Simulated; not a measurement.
What r²SCAN and CCSD(T) cost for TiH4SO3

TiH4SO3 has 9 atoms, and is taken here as neutral and with spin multiplicity 3, which need not be its ground state. A run at the CCSD(T)/def2-SVP level (111 basis functions) needed 2.0 min, on 2 threads of an Arm Neoverse V1. Every run below took under five minutes.

Neighbour distances: Ti–S 2.53 Å, Ti–O 1.79 to 1.98 Å, S–H 1.35 Å, O–H 0.96 Å. Single points, computed with an electronic-structure code. Settings: unrestricted. Hardware for each run: 2 threads of an Arm Neoverse V1.

Method   Basis                       Energy (hartree)  Correlation energy (hartree)  Wall time  Notes
MP2      def2-TZVPP (255 functions)  −1474.39285       −1.27136                      56 s       13 frozen orbitals
CCSD(T)  def2-SVP (111 functions)    −1473.58936       −1.01165                      2.0 min    13 frozen orbitals

No ratio is drawn from the two times, since the runs differ in settings.

Another geometry was used too. Neighbour distances: Ti–S 2.32 Å, Ti–O 1.77 Å, S–H 1.35 Å, O–H 0.96 Å. Single point, computed with an electronic-structure code. Settings: def2-TZVPD (250 functions); unrestricted. PBE0 took 94 s on 2 threads of an Arm Neoverse V1. Result: energy −1475.33964 hartree.

Another geometry was used too. Neighbour distances: Ti–S 2.67 Å, Ti–O 1.70 to 1.80 Å, S–H 1.35 Å, O–H 0.96 to 0.97 Å. Single point, run with an electronic-structure code. Settings: def2-SVP (111 functions); unrestricted; no search from other starts. r²SCAN-D4 took 11 s on 2 threads of an Arm Neoverse V1. Result: energy −1475.25455 hartree.

The CCSD(T)/def2-SVP run was launched with:
    dft run input.yaml --threads 2 --pin off --max-ram 5220MiB --events-out events.jsonl --progress --plain --runs-dir runs

Times are wall-clock times, each measured once on a shared host, where other jobs can slow it. The program was a development build of December 2026, and later builds may differ in speed. Unless noted, its times include a search for a lower state from other starts. Results belong to these settings; their convergence is not shown here.
